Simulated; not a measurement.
# How long does r²SCAN take for C2H9GeNSi?

C2H9GeNSi (SMILES CC=[N][GeH2][SiH3]) has 14 atoms, and is taken here as neutral and with spin multiplicity 1. A run at the r²SCAN-D4/def2-SVP level (137 basis functions) finished in 2.1 s, on 4 threads of an Arm Neoverse V1.

Neighbour distances include: Ge–Si 2.34 Å, Ge–N 1.83 Å, C–N 1.25 Å, C–C 1.49 Å. Single points, run with an electronic-structure code. Each one ran with 4 threads of an Arm Neoverse V1.
- r²SCAN-D4 (def2-SVP, 137 functions; no search from other starts): 2.1 s; energy −2502.28173 hartree
- HF (STO-3G, 51 functions): 0.20 s; energy −2471.15819 hartree

No ratio is drawn from the two times, since the runs differ in settings.

The r²SCAN-D4/def2-SVP run was launched with `dft run input.yaml --threads 4 --pin off --max-ram 7830MiB --events-out events.jsonl --progress --plain --runs-dir runs`.

Each time is the wall time of a single run on a shared host, where other jobs can slow it. The program was a development build of December 2026, and later builds may differ in speed. Unless noted, its times include a search for a lower state from other starts. Results belong to these settings; their convergence is not shown here.
